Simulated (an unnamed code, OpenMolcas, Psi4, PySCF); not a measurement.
# The cost of calculations on GeH3O

GeH3O has 5 atoms, and is taken here with a charge of +1 and with spin multiplicity 1. A run at the CCSD(T)/def2-TZVP level (97 basis functions) finished in 44 s in the unnamed code, on 1 thread of an Arm Neoverse V1. Every run below took under five minutes.

Neighbour distances: Ge–O 1.79 Å, Ge–H 1.54 Å. Single points, computed with the unnamed code. Hardware for each run: 1 thread of an Arm Neoverse V1.

| Method | Basis | Energy (hartree) | Correlation energy (hartree) | HOMO–LUMO gap (eV) | Wall time | Notes |
| --- | --- | --- | --- | --- | --- | --- |
| BLYP | def2-TZVP (97 functions) | −2153.58821 | – | – | 13 s |  |
| PBE | def2-TZVP (97 functions) | −2153.13841 | – | – | 12 s |  |
| r²SCAN | def2-TZVP (97 functions) | −2153.47612 | – | – | 33 s |  |
| HF | def2-TZVP (97 functions) | −2151.48394 | – | 9.14 | 7.8 s |  |
| B3LYP | def2-TZVP (97 functions) | −2153.57202 | – | 1.16 | 17 s |  |
| HSE06 | def2-TZVP (97 functions) | −2153.16735 | – | 0.80 | 18 s |  |
| ωB97M-V | def2-TZVP (97 functions) | −2153.36536 | – | 6.03 | 93 s |  |
| B2PLYP | def2-TZVP (97 functions) | −2153.09527 | – | – | 24 s | 10 frozen orbitals |
| MP2 | def2-TZVP (97 functions) | −2151.90826 | −0.42432 | – | 13 s | 10 frozen orbitals |
| RPA@PBE0 | def2-TZVP (97 functions) | −2152.15002 | −0.72102 | – | 29 s | 10 frozen orbitals |
| CCSD(T) | def2-TZVP (97 functions) | −2152.00452 | −0.52058 | – | 44 s | 10 frozen orbitals |
| full CI | STO-3G (26 functions) | −2127.08666 | – | – | 4.1 min | 10 frozen orbitals |

No ratio to PBE/def2-TZVP is drawn for the higher levels, because of different settings or searches for a lower state. MP2/def2-TZVP gives 82 % of the correlation energy of CCSD(T)/def2-TZVP. The T1 diagnostic reaches 0.084, so coupled cluster is less dependable here than usual.

The geometry is the same as above. Single points, run with Psi4 1.11. Settings: def2-TZVP (97 functions).

| Method | Energy (hartree) | Correlation energy (hartree) | HOMO–LUMO gap (eV) | Hardware | Notes |
| --- | --- | --- | --- | --- | --- |
| HF | −2151.48394 | – | 9.14 | 1 thread, Intel Xeon 6975P-C (Granite Rapids) | also forces |
| B3LYP | −2153.57202 | – | 1.16 | 1 thread, Intel Xeon 6975P-C (Granite Rapids) |  |
| B2PLYP | −2153.09527 | – | – | 1 thread, Intel Xeon Platinum 8259CL (Cascade Lake) | 10 frozen orbitals; density fitting for correlation |
| MP2 | −2151.90826 | −0.42432 | – | 1 thread, Intel Xeon 6975P-C (Granite Rapids) | 10 frozen orbitals |
| MP3 | −2151.92720 | −0.44327 | – | 1 thread, AMD EPYC 7R43 (Zen 3) | 10 frozen orbitals |
| CCSD | −2151.96733 | −0.48339 | – | 1 thread, Intel Xeon Platinum 8259CL (Cascade Lake) | 10 frozen orbitals |

No ratio to HF is drawn for the higher levels, since the runs differ in hardware or settings. MP2 gives 88 % of the correlation energy of CCSD. The T1 diagnostic reaches 0.084, so coupled cluster is less dependable here than usual.

The geometry is the same as above. Single points, computed with OpenMolcas 26.06. Settings: def2-TZVP (97 functions). Each one ran with 1 thread of an Arm Neoverse V1.

| Method | Energy (hartree) | Correlation energy (hartree) | HOMO–LUMO gap (eV) | Notes |
| --- | --- | --- | --- | --- |
| PBE | −2153.13841 | – | 0.98 |  |
| r²SCAN | −2153.47598 | – | 0.54 |  |
| HF | −2151.48394 | – | 9.14 |  |
| PBE0 | −2153.16983 | – | 1.59 |  |
| B2PLYP | −2153.09527 | – | – | 10 frozen orbitals |
| MP2 | −2151.90826 | −0.42432 | – | 10 frozen orbitals |

The geometry is the same as above. Single points, computed with PySCF 2.14.0.

| Method | Basis | Energy (hartree) | Correlation energy (hartree) | HOMO–LUMO gap (eV) | Hardware | Notes |
| --- | --- | --- | --- | --- | --- | --- |
| PBE0 | def2-TZVP (97 functions) | −2153.16983 | – | 1.59 | 1 thread, Arm Neoverse V2 |  |
| B2PLYP | def2-TZVP (97 functions) | −2153.09527 | – | – | 1 thread, Arm Neoverse V2 | 10 frozen orbitals |
| MP2 | aug-cc-pVDZ (86 functions) | −2151.69654 | −0.26753 | – | 1 thread, Intel Xeon Platinum 8488C (Sapphire Rapids) | 10 frozen orbitals |
| CCSD(T) | def2-TZVP (97 functions) | −2152.00452 | −0.52058 | – | 1 thread, Arm Neoverse V2 | 10 frozen orbitals |

The T1 diagnostic reaches 0.084, so coupled cluster is less dependable here than usual.

The CCSD(T)/def2-TZVP (unnamed code) run was launched with `dft run in.yaml --threads 1 --pin off --max-ram 3480MiB --events-out events.jsonl --progress --plain --runs-dir runs`.

Times are wall-clock times, each measured once on a host shared with other jobs, which makes it rough. The unnamed code was a development build of December 2026, and later builds may differ in speed. Unless noted, its times include a search for a lower state from other starts. The results hold for the settings shown, and need not be converged.
